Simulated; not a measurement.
# How long does PBE0 take for Li8Sn?

Li8Sn has 9 atoms, and is taken here with a charge of −1 and with spin multiplicity 2. A run at the PBE0-D4/def2-TZVPD level (192 basis functions) finished in 28 s, on 4 threads of an Arm Neoverse V1, building on an earlier run. Every run below took under a minute.

Neighbour distances: Li–Sn 2.67 to 2.69 Å, Li–Li 2.85 to 3.19 Å. Single points, computed with an electronic-structure code. Settings: def2-TZVPD (192 functions); unrestricted; no search from other starts; core potential; started from an earlier run. Each one ran with 4 threads of an Arm Neoverse V1.

| Method | Energy (hartree) | Wall time |
| --- | --- | --- |
| PBE-D4 | −274.38996 | 19 s |
| r²SCAN-D4 | −274.60683 | 43 s |
| PBE0-D4 | −274.42720 | 28 s |

No ratio to PBE-D4 is drawn for r²SCAN-D4 or PBE0-D4, because of a start from an earlier run. The highest filled level lies above zero in at least one run, where the extra charge is then held only by the finite basis. ⟨S²⟩ of the unrestricted determinant reaches 1.18, against 0.75 for a pure spin state.

The PBE0-D4 run was launched with `dft run in.yaml --threads 4 --pin off --events-out ev --progress --plain --max-ram 3916MiB`.

Each time is the wall time of a single run on a shared host, where other jobs can slow it. The program was a development build of December 2026, and later builds may differ in speed. The results hold for the settings shown, and need not be converged.
